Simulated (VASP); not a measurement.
In5Sn6Sb5: results and run times by method

The system is an interface cell of composition In5Sn6Sb5. A run at the r²SCAN level (16 atoms, 4×3×1 k mesh) took 20 min in VASP, with 1 MPI rank on an Intel Xeon.

Cell: 16 atoms, edges of 4.624, 6.540 and 18.481 Å, angles of 90°. Single points with forces and stress, run with VASP 6.6.1. Settings: no spin polarisation.

Method  Basis                         k mesh  Gap (eV)  Largest force (eV/Å)  Wall time  Hardware                      Notes
PBEsol  PAW (In_d, Sb, Sn_d), 400 eV  6×4×2   none      0.025                 15 min     1 MPI rank, AMD EPYC (Zen 5)
r²SCAN  PAW (In_d, Sb, Sn_d), 440 eV  4×3×1   0.02      0.035                 20 min     1 MPI rank, Intel Xeon        also fields on a grid

No ratio is drawn from the two times, since the runs differ in hardware and settings. The time of r²SCAN includes a first step with PBE, which took 5.0 min.

Each step of the r²SCAN run was launched with:
    mpirun -np 1 vasp_std > vasp.out

Times are wall-clock times, each measured once on a shared host, where other jobs can slow it. Gaps lie between the cell's highest filled and lowest empty level on the k mesh. Results belong to these settings; their convergence is not shown here.
